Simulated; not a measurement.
# The cost of calculations on CH8ClPSi2

CH8ClPSi2 (SMILES C[SiH](Cl)P[SiH3]) has 13 atoms, and is taken here as neutral and with spin multiplicity 3, which need not be its ground state. A run at the PBE0/def2-SVPD level (183 basis functions) finished in 55 s, on 2 threads of an Intel Xeon at 2.7 GHz. Every run below took under a minute.

Neighbour distances include: Si–Cl 2.09 Å, Si–P 2.27 to 2.28 Å, Si–C 1.87 Å, P–H 1.43 Å. Single point, computed with an electronic-structure code. Settings: def2-SVPD (183 functions); unrestricted. PBE0 took 55 s on 2 threads of an Intel Xeon at 2.7 GHz. Result: energy −1422.31035 hartree.

Another geometry was used too. Neighbour distances include: Si–Cl 2.02 Å, Si–P 2.23 to 2.24 Å, Si–C 1.90 Å, P–H 1.38 Å. Single point, run with an electronic-structure code. Settings: def2-SVP (126 functions); unrestricted; no search from other starts. r²SCAN-D4 took 10 s on 2 threads of an Intel Xeon at 2.7 GHz. Result: energy −1422.72583 hartree.

The PBE0/def2-SVPD run was launched with `dft run input.yaml --threads 2 --pin off --max-ram 4350MiB --events-out events.jsonl --progress --plain --runs-dir runs`.

Times are wall-clock times, each measured once on a shared host, where other jobs can slow it. The times of the program are those of a development build of December 2026. Unless noted, its times include a search for a lower state from other starts. Results belong to these settings; their convergence is not shown here.
